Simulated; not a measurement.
Au3Ag4 at 3 levels of theory: results, times and hardware

The system is a slab of composition Au3Ag4. A run at the r²SCAN level (7 atoms, 10×10×1 k mesh) finished in 29 s, on 4 threads of an Arm Neoverse V1. Every run below took under a minute.

Cell: 7 atoms, edges of 2.935, 2.935 and 29.091 Å, angles of 90°, 90° and 120°. Single points with forces and bands on a path, computed with an electronic-structure code. Settings: a 10×10×1 k mesh; no spin polarisation. Each one ran with 4 threads of an Arm Neoverse V1.

Method  Basis        Gap (eV)  Largest force (eV/Å)  Wall time  Notes
LDA     PAW, 420 eV  none      0.420                 31 s       also fields on a grid and band characters
revPBE  PAW, 420 eV  none      0.297                 32 s       also fields on a grid and band characters
r²SCAN  PAW, 500 eV  none      0.058                 29 s

No ratio to LDA is drawn for r²SCAN, since the runs differ in settings.

The r²SCAN run was launched with:
    dft run input.yaml --threads 4 --pin off --max-ram 11264MiB --backend cpu --events-out ev --progress --plain --runs-dir out

Times are wall-clock times, each measured once on a host shared with other jobs, which makes it rough. The program was a development build of December 2026, and later builds may differ in speed. Results belong to these settings; their convergence is not shown here.
